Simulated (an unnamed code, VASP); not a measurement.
# How long does CAM-B3LYP take for Th2CN?

The system is a crystal of composition Th2CN. A run at the CAM-B3LYP level (4 atoms, 6×6×6 k mesh) took 74 s in the unnamed code, on 4 threads of an Arm Neoverse V2.

Cell: 4 atoms, space group R-3m, edges of 6.442 Å, angles of 33.8°, 18.40 Å³ per atom. Single points with forces, stress and populations, run with the unnamed code. Settings: plane waves to 420 eV with PAW; a 6×6×6 k mesh; no spin polarisation. Each one ran with 4 threads of an Arm Neoverse V2.

| Method | Gap (eV) | Pressure (GPa) | Largest force (eV/Å) | Wall time | Notes |
| --- | --- | --- | --- | --- | --- |
| PBE | none | −0.1 | 0.026 | 1.2 s | also fields on a grid |
| HF | none | 9.1 | 0.097 | 94 s | also DOS |
| CAM-B3LYP | none | 0.6 | 0.028 | 74 s | also DOS and fields on a grid |

No ratio to PBE is drawn for CAM-B3LYP, since the runs differ in settings.

Another cell: 4 atoms, space group R-3m, edges of 6.438 Å, angles of 33.8°, 18.40 Å³ per atom. Single points with forces and stress, computed with VASP 6.6.1. Settings: a 10×10×10 k mesh.

| Method | Basis | Gap (eV) | Pressure (GPa) | Largest force (eV/Å) | Hardware | Notes |
| --- | --- | --- | --- | --- | --- | --- |
| PBE+SOC | PAW (C, N, Th), 600 eV | – | −0.3 | 0.010 | 1 MPI rank, AMD EPYC (Zen 5) | noncollinear spin; also populations |
| r²SCAN | PAW (C, N, Th), 800 eV | none | 0.1 | 0.005 | 1 MPI rank, Intel Xeon | no spin polarisation |

The CAM-B3LYP run was launched with `dft run input.yaml --threads 4 --pin off --max-ram 6144MiB --backend cpu --events-out ev --progress --plain --runs-dir out`.

Each time is the wall time of a single run on a host shared with other jobs, which makes it rough. The times of the unnamed code are those of a development build of December 2026. Results belong to these settings; their convergence is not shown here.
